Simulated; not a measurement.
# The cost of calculations on C2H10GeN2Si

C2H10GeN2Si (SMILES N[SiH]1C[CH2][GeH2][NH]1) has 16 atoms, and is taken here as neutral and with spin multiplicity 3, which need not be its ground state. A run at the PBE0/def2-SVPD level (222 basis functions) finished in 25 s, on 4 threads of an Arm Neoverse V1.

Neighbour distances include: Ge–N 1.85 Å, Ge–C 1.98 Å, Si–N 1.74 Å, Si–C 1.90 Å. Single point, computed with an electronic-structure code. Settings: def2-SVPD (222 functions); unrestricted. PBE0 took 25 s on 4 threads of an Arm Neoverse V1. Result: energy −2557.02024 hartree.

Another geometry was used too. Neighbour distances include: Ge–N 1.82 Å, Ge–C 1.97 Å, Si–N 1.72 to 1.74 Å, Si–C 1.90 Å. Single point, computed with an electronic-structure code. Settings: def2-SVP (156 functions); unrestricted; no search from other starts. r²SCAN-D4 took 6.3 s on 4 threads of an Arm Neoverse V1. Result: energy −2557.45421 hartree.

The PBE0/def2-SVPD run was launched with `dft run input.yaml --threads 4 --pin off --max-ram 7830MiB --events-out events.jsonl --progress --plain --runs-dir runs`.

Times are wall-clock times, each measured once on a shared host, where other jobs can slow it. The program was a development build of December 2026, and later builds may differ in speed. Unless noted, its times include a search for a lower state from other starts. The results hold for the settings shown, and need not be converged.
